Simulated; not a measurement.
# What PBE and CCSD(T) cost for CuTe2

CuTe2 has 3 atoms, and is taken here as neutral and with spin multiplicity 2. A run at the CCSD(T)/def2-SVP level (83 basis functions) finished in 15 s, on 2 threads of an Arm Neoverse V2, building on an earlier run. Every run below took under a minute.

Neighbour distances: Te–Te 2.82 Å, Cu–Te 2.46 Å. Single points, computed with an electronic-structure code. Settings: unrestricted; no search from other starts. Each run used 2 threads of an Arm Neoverse V2.

| Method | Basis | Energy (hartree) | Correlation energy (hartree) | Dipole (D) | Wall time | Notes |
| --- | --- | --- | --- | --- | --- | --- |
| BLYP-D4 | def2-TZVP (145 functions) | −2176.65084 | – | – | 6.5 s | core potential; started from an earlier run |
| PBE-D4 | def2-TZVP (145 functions) | −2176.39782 | – | – | 5.5 s | core potential; started from an earlier run |
| B97M-V | def2-TZVP (145 functions) | −2176.27403 | – | – | 23 s | core potential; started from an earlier run |
| r²SCAN-D4 | def2-TZVP (145 functions) | −2176.84076 | – | 2.45 | 16 s | core potential; started from an earlier run; also forces |
| HF | STO-3G (72 functions) | −14714.87925 | – | – | 12 s | started from an earlier run |
| HSE06-D4 | def2-TZVP (145 functions) | −2176.41611 | – | – | 9.0 s | core potential; started from an earlier run |
| r²SCAN0-D4 | def2-TZVP (145 functions) | −2176.72835 | – | – | 18 s | core potential; started from an earlier run |
| ωB97X-V | def2-TZVP (145 functions) | −2176.43236 | – | – | 32 s | core potential; started from an earlier run |
| B2PLYP | STO-3G (72 functions) | −14718.96932 | – | – | 37 s | 41 frozen orbitals |
| MP2 | def2-TZVP (145 functions) | −2174.33514 | −1.33527 | – | 14 s | 17 frozen orbitals; core potential; started from an earlier run |
| RPA@PBE | def2-TZVP (145 functions) | −2174.58700 | −1.66972 | – | 12 s | 17 frozen orbitals; core potential; started from an earlier run |
| CCSD(T) | def2-SVP (83 functions) | −2173.28684 | −0.53707 | – | 15 s | 17 frozen orbitals; core potential; started from an earlier run |

No ratio to PBE-D4/def2-TZVP is drawn for the higher levels, because of different settings or a start from an earlier run. ⟨S²⟩ of the unrestricted determinant reaches 1.77, against 0.75 for a pure spin state.

The CCSD(T)/def2-SVP run was launched with `dft run in.yaml --threads 2 --pin off --events-out ev --progress --plain --max-ram 4352MiB`.

Times are wall-clock times, each measured once on a shared host, where other jobs can slow it. The program was a development build of December 2026, and later builds may differ in speed. The results hold for the settings shown, and need not be converged.
